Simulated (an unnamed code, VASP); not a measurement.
# What PBE and HSE06 cost for Li2O

The system is a periodic cell of composition Li2O. A run at the HSE06 level (96 atoms, 1×1×1 k mesh) finished in 65 s in the unnamed code, on 4 threads of an Intel Xeon Platinum 8559C (Emerald Rapids).

Cell: 96 atoms, space group Fm-3m, edges of 9.252 Å, angles of 90°, 8.25 Å³ per atom. Single points with forces and stress, computed with the unnamed code. Settings: plane waves to 420 eV with PAW; a 1×1×1 k mesh; no spin polarisation. Hardware for each run: 4 threads of an Intel Xeon Platinum 8559C (Emerald Rapids).
- PBE: 2.4 s; gap 4.98 eV, pressure 0.1 GPa
- HSE06: 65 s; gap 6.58 eV, pressure −3.1 GPa

At the same numerical settings on the same kind of machine, HSE06 took about 27 times as long as PBE. The gap is 1.60 eV wider with HSE06 than with PBE.

Another cell: 96 atoms, space group Fm-3m, edges of 9.160 Å, angles of 90°, 8.01 Å³ per atom. Single points, run with VASP 6.6.1. Settings: no spin polarisation.
- PBEsol (plane waves to 750 eV with PAW (Li_sv, O); 1×1×1 mesh): gap 4.87 eV, pressure 0.3 GPa
- r²SCAN (plane waves to 830 eV with PAW (Li_sv, O); 1×1×1 shifted mesh; symmetry off; also fields on a grid): gap 6.41 eV, pressure −0.5 GPa

The HSE06 run was launched with `dft run input.yaml --threads 4 --pin off --max-ram 14336MiB --backend cpu --events-out ev --progress --plain --runs-dir out`.

Each time is the wall time of a single run on a shared host, where other jobs can slow it. The unnamed code was a development build of December 2026, and later builds may differ in speed. Gaps are read on the k mesh, which can miss the band edges. The results hold for the settings shown, and need not be converged.
